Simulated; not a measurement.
# How long does HSE06 take for SnGe3?

The system is a periodic cell of composition SnGe3. A run at the HSE06 level (64 atoms, 1×1×1 shifted k mesh) needed 77 s, on one NVIDIA H100 GPU and 4 threads of an AMD EPYC 7R13 (Zen 3). Every run below took under five minutes.

Cell: 64 atoms, space group P1, edges of 11.787 Å, angles of 90°, 25.59 Å³ per atom. Single point with forces, populations and analysis of states, run with an electronic-structure code. Settings: plane waves to 420 eV with PAW; a 1×1×1 shifted k mesh; no spin polarisation; symmetry off. HSE06 took 77 s on one NVIDIA H100 GPU and 4 threads of an AMD EPYC 7R13 (Zen 3). Result: largest force 0.055 eV/Å.

At one k point in this cell, the results of HSE06 may be off.

Starting cell: 64 atoms, space group P1, edges of 11.783 Å, angles of 90°, 25.56 Å³ per atom. Relaxation of the atoms and part of the cell, run with an electronic-structure code. Further output: populations and fields on a grid. Settings: plane waves to 420 eV with PAW; a 1×1×1 shifted k mesh; no spin polarisation; symmetry off. PBEsol took 14 s on one NVIDIA H100 GPU and 4 threads of an AMD EPYC 7R13 (Zen 3). Result: relaxed volume 25.59 Å³/atom, gap 0.22 eV.

The HSE06 run was launched with `dft run in.yaml --threads 4 --pin off --max-ram 42750MiB --runs-dir r --events-out ev --progress --plain --backend cuda --devices 0, --max-vram 37GiB`.

Each time is the wall time of a single run on a shared host, where other jobs can slow it. Other jobs may have used the GPU too. The times of the program are those of a development build of December 2026. Gaps are read on the k mesh, which can miss the band edges. Results belong to these settings; their convergence is not shown here.
